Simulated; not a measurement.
# How long does PBE0 take for TiSiH3SCl3?

TiSiH3SCl3 has 9 atoms, and is taken here with a charge of +1 and with spin multiplicity 2. A run at the PBE0-D4/def2-TZVP level (248 basis functions) finished in 19 s, on 4 threads of an Arm Neoverse V2, building on an earlier run.

Neighbour distances: Ti–Cl 2.14 to 2.16 Å, Ti–S 2.40 Å, Si–S 2.23 Å, Si–H 1.49 to 1.51 Å. Single points, computed with an electronic-structure code. Settings: def2-TZVP (248 functions); unrestricted; no search from other starts; started from an earlier run. Each run used 4 threads of an Arm Neoverse V2.
- PBE-D4: 7.0 s; energy −2918.47290 hartree
- PBE0-D4: 19 s; energy −2918.63397 hartree

No cost ratio is given, because of a start from an earlier run.

The PBE0-D4 run was launched with `dft run in.yaml --threads 4 --pin off --events-out ev --progress --plain --max-ram 4787MiB`.

Each time is the wall time of a single run on a host shared with other jobs, which makes it rough. The program was a development build of December 2026, and later builds may differ in speed. The results hold for the settings shown, and need not be converged.
